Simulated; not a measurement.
B2H2Br2Cl2: results and run times by method

B2H2Br2Cl2 (SMILES ClB(Br)[BH-]([ClH+])Br) has 8 atoms, and is taken here as neutral and with spin multiplicity 1. A run at the r²SCAN-D4/def2-SVP level (138 basis functions) finished in 4.5 s, on 2 threads of an Arm Neoverse V1. Every run below took under ten seconds.

Neighbour distances include: B–Br 1.94 to 1.98 Å, B–Cl 1.71 to 2.05 Å, B–B 1.70 Å, Cl–H 1.30 Å. Single points, run with an electronic-structure code. Hardware for each run: 2 threads of an Arm Neoverse V1.

Method     Basis                     Energy (hartree)  HOMO–LUMO gap (eV)  Wall time  Notes
r²SCAN-D4  def2-SVP (138 functions)  −6118.65105       4.01                4.5 s      no search from other starts
HF         STO-3G (66 functions)     −6048.46440       –                   0.67 s

No cost ratio is given, since the runs differ in settings.

The r²SCAN-D4/def2-SVP run was launched with:
    dft run input.yaml --threads 2 --pin off --max-ram 6090MiB --events-out events.jsonl --progress --plain --runs-dir runs

Times are wall-clock times, each measured once on a shared host, where other jobs can slow it. The times of the program are those of a development build of December 2026. Unless noted, its times include a search for a lower state from other starts. The results hold for the settings shown, and need not be converged.
